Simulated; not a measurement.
# How long does CCSD(T) take for C3H7GeNO?

C3H7GeNO has 13 atoms, and is taken here with a charge of +1 and with spin multiplicity 2. A run at the CCSD(T)/def2-SVP level (137 basis functions) needed 7.0 s, on one NVIDIA H100 GPU and 2 threads of an AMD EPYC 7R13 (Zen 3), building on an earlier run.

Neighbour distances include: Ge–N 1.85 Å, Ge–C 1.96 Å, C–O 1.19 Å, C–N 1.21 Å. Single points, run with an electronic-structure code. Settings: unrestricted; no search from other starts.

| Method | Basis | Energy (hartree) | Correlation energy (hartree) | Wall time | Hardware | Notes |
| --- | --- | --- | --- | --- | --- | --- |
| PBE-D4 | def2-TZVP (245 functions) | −2324.69908 | – | 8.5 s | 2 threads, AMD EPYC 7R13 (Zen 3) | started from an earlier run |
| CAM-B3LYP-D4 | def2-TZVP (245 functions) | −2325.29379 | – | 31 s | 2 threads, AMD EPYC 7R13 (Zen 3) | started from an earlier run |
| PBE0-D4 | def2-TZVP (245 functions) | −2324.74849 | – | 34 s | 2 threads, AMD EPYC 7R13 (Zen 3) |  |
| CCSD(T) | def2-SVP (137 functions) | −2322.63834 | −1.02379 | 7.0 s | 1 × NVIDIA H100 + 2 threads, AMD EPYC 7R13 (Zen 3) | 14 frozen orbitals; started from an earlier run |

No ratio to PBE-D4/def2-TZVP is drawn for CAM-B3LYP-D4/def2-TZVP, PBE0-D4/def2-TZVP or CCSD(T)/def2-SVP, because of different hardware or settings or a start from an earlier run. ⟨S²⟩ of the unrestricted determinant reaches 0.93, against 0.75 for a pure spin state.

The CCSD(T)/def2-SVP run was launched with `dft run in.yaml --threads 2 --pin off --events-out ev --progress --plain --max-ram 32768MiB --backend cuda --devices 0, --max-vram 18GiB`.

Each time is the wall time of a single run on a host shared with other jobs, which makes it rough. Other jobs may have used the GPU too. The times of the program are those of a development build of December 2026. Results belong to these settings; their convergence is not shown here.
